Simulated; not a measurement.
# What HF and r²SCAN cost for GaSi2H5

GaSi2H5 (SMILES [SiH][GaH][SiH3]) has 8 atoms, and is taken here as neutral and with spin multiplicity 3, which need not be its ground state. A run at the r²SCAN-D4/def2-SVP level (93 basis functions) finished in 13 s, on 1 thread of an AMD EPYC (Zen 3). Every run below took under a minute.

Neighbour distances: Ga–Si 2.39 to 2.47 Å, Ga–H 1.69 Å, Si–H 1.48 to 1.52 Å. Single points, computed with an electronic-structure code. Settings: unrestricted. Each one ran with 1 thread of an AMD EPYC (Zen 3).

| Method | Basis | Energy (hartree) | Wall time | Notes |
| --- | --- | --- | --- | --- |
| r²SCAN-D4 | def2-SVP (93 functions) | −2506.25182 | 13 s | no search from other starts |
| HF | STO-3G (41 functions) | −2475.06965 | 32 s |  |

No ratio is drawn from the two times, since the runs differ in settings. ⟨S²⟩ of the unrestricted determinant reaches 2.22, against 2.00 for a pure spin state.

The r²SCAN-D4/def2-SVP run was launched with `dft run input.yaml --threads 1 --pin off --max-ram 2610MiB --events-out events.jsonl --progress --plain --runs-dir runs`.

Times are wall-clock times, each measured once on a shared host, where other jobs can slow it. The program was a development build of December 2026, and later builds may differ in speed. Unless noted, its times include a search for a lower state from other starts. Results belong to these settings; their convergence is not shown here.
